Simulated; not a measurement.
# AlPNH4F at 2 levels of theory: results, times and hardware

AlPNH4F (SMILES [NH2][Al]([F])[PH2]) has 8 atoms, and is taken here as neutral and with spin multiplicity 3, which need not be its ground state. A run at the PBE0/def2-TZVPD level (199 basis functions) finished in 34 s, on 2 threads of an Arm Neoverse V2. Every run below took under a minute.

Neighbour distances include: Al–P 2.33 Å, Al–F 1.67 Å, Al–N 1.77 Å, P–H 1.43 Å. Single point, computed with an electronic-structure code. Settings: def2-TZVPD (199 functions); unrestricted. PBE0 took 34 s on 2 threads of an Arm Neoverse V2. Result: energy −740.41024 hartree.

Another geometry was used too. Neighbour distances include: Al–P 2.31 Å, Al–F 1.66 Å, Al–N 1.78 Å, P–H 1.40 Å. Single point, run with an electronic-structure code. Settings: def2-SVP (84 functions); unrestricted; no search from other starts. r²SCAN-D4 took 3.3 s on 2 threads of an Arm Neoverse V2. Result: energy −740.28048 hartree.

The PBE0/def2-TZVPD run was launched with `dft run input.yaml --threads 2 --pin off --max-ram 4350MiB --events-out events.jsonl --progress --plain --runs-dir runs`.

Each time is the wall time of a single run on a host shared with other jobs, which makes it rough. The times of the program are those of a development build of December 2026. Unless noted, its times include a search for a lower state from other starts. The results hold for the settings shown, and need not be converged.
